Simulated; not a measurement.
# C2H3AlN at 6 levels of theory: results, times and hardware

C2H3AlN has 7 atoms, and is taken here with a charge of −1 and with spin multiplicity 1. A run at the CCSD(T)/def2-TZVPPD level (210 basis functions) finished in 66 s, on 2 threads of an Arm Neoverse V1. Every run below took under five minutes.

Neighbour distances include: Al–C 1.85 Å, C–N 1.17 Å, C–C 1.39 Å, Al–H 1.61 to 1.62 Å. Single points, run with an electronic-structure code. Settings: def2-TZVPPD (210 functions). Each run used 2 threads of an Arm Neoverse V1.

| Method | Energy (hartree) | Correlation energy (hartree) | HOMO–LUMO gap (eV) | Wall time | Notes |
| --- | --- | --- | --- | --- | --- |
| PBE-D4 | −374.97081 | – | – | 2.6 s |  |
| r²SCAN-D4 | −375.16466 | – | – | 4.8 s |  |
| B3LYP-D4 | −375.30792 | – | – | 3.9 s |  |
| PBE0-D4 | −374.99361 | – | 4.11 | 3.6 s |  |
| ωB97M-V | −375.20028 | – | – | 11 s |  |
| CCSD(T) | −374.55426 | −0.65407 | – | 66 s | 8 frozen orbitals |

At the same numerical settings on the same kind of machine, r²SCAN-D4 took about 1.8 times as long as PBE-D4, ωB97M-V about 4.2 times and CCSD(T) about 25 times.

The CCSD(T) run was launched with `dft run in.yaml --threads 2 --pin off --events-out ev --progress --plain --max-ram 4352MiB`.

Each time is the wall time of a single run on a host shared with other jobs, which makes it rough. The times of the program are those of a development build of December 2026. Unless noted, its times include a search for a lower state from other starts. The results hold for the settings shown, and need not be converged.
